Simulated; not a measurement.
# C5H7NOSe at 3 levels of theory: results, times and hardware

C5H7NOSe (SMILES NC(=O)C1C=CC[Se]1) has 15 atoms, and is taken here as neutral and with spin multiplicity 1. A run at the CCSD(T)/def2-SVP level (165 basis functions) needed 71 s, on 4 threads of an Arm Neoverse V2. Every run below took under five minutes.

Neighbour distances include: C–Se 1.98 to 1.99 Å, C–O 1.22 Å, C–N 1.35 Å, C–C 1.34 to 1.54 Å. Single points, computed with an electronic-structure code. Each run used 4 threads of an Arm Neoverse V2.
- MP2 (def2-TZVPP, 363 functions; 16 frozen orbitals): 13 s; energy −2724.21134 hartree, correlation energy −1.51711 hartree
- CCSD(T) (def2-SVP, 165 functions; 16 frozen orbitals): 71 s; energy −2723.36474 hartree, correlation energy −1.33869 hartree

No ratio is drawn from the two times, since the runs differ in settings.

Another geometry was used too. Neighbour distances include: C–Se 1.97 to 2.00 Å, C–O 1.21 Å, C–N 1.35 Å, C–C 1.32 to 1.53 Å. Single point, run with an electronic-structure code. Settings: def2-SVP (165 functions); no search from other starts. r²SCAN-D4 took 2.6 s on 4 threads of an Arm Neoverse V2. Result: energy −2725.55493 hartree.

The CCSD(T)/def2-SVP run was launched with `dft run input.yaml --threads 4 --pin off --max-ram 7830MiB --events-out events.jsonl --progress --plain --runs-dir runs`.

Each time is the wall time of a single run on a host shared with other jobs, which makes it rough. The program was a development build of December 2026, and later builds may differ in speed. Unless noted, its times include a search for a lower state from other starts. The results hold for the settings shown, and need not be converged.
